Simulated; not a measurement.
# Timings for SiSbNH6S: HF and r²SCAN

SiSbNH6S has 10 atoms, and is taken here as neutral and with spin multiplicity 1. A run at the r²SCAN-D4/def2-SVP level (106 basis functions) needed 7.3 s, on 2 threads of an AMD EPYC (Zen 3). Every run below took under ten seconds.

Neighbour distances include: Sb–S 2.54 Å, Sb–N 2.28 Å, Si–S 2.26 Å, Si–N 1.95 Å. Single points, computed with an electronic-structure code. Hardware for each run: 2 threads of an AMD EPYC (Zen 3).

| Method | Basis | Energy (hartree) | Wall time | Notes |
| --- | --- | --- | --- | --- |
| r²SCAN-D4 | def2-SVP (106 functions) | −986.01107 | 7.3 s | no search from other starts; core potential |
| HF | STO-3G (56 functions) | −6987.30735 | 2.6 s |  |

No cost ratio is given, since the runs differ in settings.

The r²SCAN-D4/def2-SVP run was launched with `dft run input.yaml --threads 2 --pin off --max-ram 4350MiB --events-out events.jsonl --progress --plain --runs-dir runs`.

Times are wall-clock times, each measured once on a shared host, where other jobs can slow it. The program was a development build of December 2026, and later builds may differ in speed. Unless noted, its times include a search for a lower state from other starts. Results belong to these settings; their convergence is not shown here.
